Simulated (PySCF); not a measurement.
# C6H7FO2: results and run times by method

C6H7FO2 (SMILES C#CC(C)C(F)C(=O)O) has 16 atoms, and is taken here as neutral and with spin multiplicity 1. An NMR calculation at the PBE0/6-31++G** level (204 basis functions) took 21 s in PySCF, on 1 thread of an AMD EPYC 9R14 (Zen 4).

Neighbour distances include: C–F 1.38 Å, C–O 1.20 to 1.34 Å, C–C 1.21 to 1.55 Å, O–H 0.97 Å. NMR calculations, run with PySCF 2.14.0 (with in-house routines). Settings: density fitting. Hardware for each run: 1 thread of an AMD EPYC 9R14 (Zen 4).

| Method | Basis | Mean C shielding (ppm) | Mean H shielding (ppm) | HOMO–LUMO gap (eV) | Wall time |
| --- | --- | --- | --- | --- | --- |
| BP86 | pcSseg-1 (188 functions) | 100.6 | 28.42 | 5.26 | 36 s |
| PBE0 | 6-31++G** (204 functions) | 121.8 | 28.51 | 7.52 | 21 s |

No ratio is drawn from the two times, since the runs differ in settings.

Times are wall-clock times, each measured once on a host shared with other jobs, which makes it rough. The results hold for the settings shown, and need not be converged.
